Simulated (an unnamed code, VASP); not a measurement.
# Cs3BiBr6: results and run times by method

The system is a crystal of composition Cs3BiBr6. A relaxation of cell and atoms at the r²SCAN+rVV10 level (10 atoms, 4×4×4 k mesh) took 98 s in the unnamed code, on 4 threads of an Arm Neoverse V2.

Starting cell: 10 atoms, space group R-3, edges of 8.363 Å, angles of 63.9°, 44.88 Å³ per atom. Relaxation of cell and atoms, run with the unnamed code. Settings: plane waves to 500 eV with PAW; a 4×4×4 k mesh; no spin polarisation. r²SCAN+rVV10 took 98 s on 4 threads of an Arm Neoverse V2. Result: relaxed volume 43.87 Å³/atom, gap 3.94 eV.

The cell is the same as at the start above. Single point with forces, stress and fields on a grid, computed with VASP 6.6.1. Settings: plane waves to 500 eV with PAW (Bi_d, Br, Cs_sv); a 4×4×4 k mesh; no spin polarisation. PBEsol result: gap 3.51 eV, pressure 0.0 GPa, largest force 0.007 eV/Å.

The r²SCAN+rVV10 run was launched with `dft run input.yaml --threads 4 --pin off --max-ram 4608MiB --backend cpu --events-out ev --progress --plain --runs-dir out`.

Each time is the wall time of a single run on a shared host, where other jobs can slow it. The times of the unnamed code are those of a development build of December 2026. Gaps are read on the k mesh, which can miss the band edges. The results hold for the settings shown, and need not be converged.
